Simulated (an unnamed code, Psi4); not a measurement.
# How long does r²SCAN take for CH4BFNO?

CH4BFNO has 9 atoms, and is taken here as neutral and with spin multiplicity 2. A run at the r²SCAN-D4/def2-SVP level (90 basis functions) finished in 16 s in Psi4, on 1 thread of an Intel Xeon 6975P-C (Granite Rapids).

Neighbour distances include: C–O 1.41 Å, B–F 1.33 Å, B–O 1.35 Å, B–N 1.44 Å. Single points, computed with the unnamed code. Settings: def2-SVP (90 functions); unrestricted. Each one ran with 1 thread of an Arm Neoverse V1.

| Method | Energy (hartree) |
| --- | --- |
| PBE | −294.67891 |
| HF | −293.49620 |

Another geometry was used too. Neighbour distances include: C–O 1.41 Å, B–F 1.34 Å, B–O 1.36 Å, B–N 1.40 Å. Single point, computed with Psi4 1.11. Settings: def2-SVP (90 functions); unrestricted; density fitting. r²SCAN-D4 took 16 s on 1 thread of an Intel Xeon 6975P-C (Granite Rapids). Result: energy −294.85197 hartree, dipole 3.87 D.

The r²SCAN-D4 run was launched with `psi4 -n 1 ch4bfno.in ch4bfno.out`.

Each time is the wall time of a single run on a shared host, where other jobs can slow it. The results hold for the settings shown, and need not be converged.
